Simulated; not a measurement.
# How long does PBE0 take for B6O9?

B6O9 has 15 atoms, and is taken here as neutral and with spin multiplicity 1. A run at the PBE0-D4/def2-TZVP level (465 basis functions) took 31 s, on 4 threads of an Arm Neoverse V1, building on an earlier run.

Neighbour distances: O–O 1.44 Å, B–O 1.21 to 1.38 Å. Single points, computed with an electronic-structure code. Settings: def2-TZVP (465 functions); no search from other starts; started from an earlier run. Hardware for each run: 4 threads of an Arm Neoverse V1.

| Method | Energy (hartree) | HOMO–LUMO gap (eV) | Dipole (D) | Wall time | Notes |
| --- | --- | --- | --- | --- | --- |
| PBE-D4 | −826.03102 | 2.61 | 1.72 | 17 s | also forces |
| r²SCAN-D4 | −826.53504 | 3.17 | – | 23 s |  |
| PBE0-D4 | −826.03014 | 5.24 | – | 31 s |  |

No ratio to PBE-D4 is drawn for r²SCAN-D4 or PBE0-D4, since the runs differ in settings.

The PBE0-D4 run was launched with `dft run in.yaml --threads 4 --pin off --events-out ev --progress --plain --max-ram 6963MiB`.

Each time is the wall time of a single run on a host shared with other jobs, which makes it rough. The program was a development build of December 2026, and later builds may differ in speed. Results belong to these settings; their convergence is not shown here.
